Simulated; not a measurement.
# Timings for As4Te6: PBE, PBE0 and more

As4Te6 has 10 atoms, and is taken here as neutral and with spin multiplicity 1. A run at the PBE0-D4/def2-SVP level (284 basis functions) took 36 s, on 4 threads of an Arm Neoverse V1, building on an earlier run. Every run below took under a minute.

Neighbour distances: Te–Te 2.95 Å, As–Te 2.57 to 2.97 Å. Single points, computed with an electronic-structure code. Settings: def2-SVP (284 functions); no search from other starts; core potential; started from an earlier run. Each run used 4 threads of an Arm Neoverse V1.
- PBE-D4 (also forces): 15 s; energy −10549.47901 hartree, HOMO–LUMO gap 1.08 eV, dipole 0.63 D
- r²SCAN-D4: 30 s; energy −10551.40451 hartree, HOMO–LUMO gap 1.25 eV
- PBE0-D4: 36 s; energy −10549.79098 hartree, HOMO–LUMO gap 2.32 eV

No ratio to PBE-D4 is drawn for r²SCAN-D4 or PBE0-D4, since the runs differ in settings.

The PBE0-D4 run was launched with `dft run in.yaml --threads 4 --pin off --events-out ev --progress --plain --max-ram 6963MiB`.

Times are wall-clock times, each measured once on a shared host, where other jobs can slow it. The program was a development build of December 2026, and later builds may differ in speed. The results hold for the settings shown, and need not be converged.
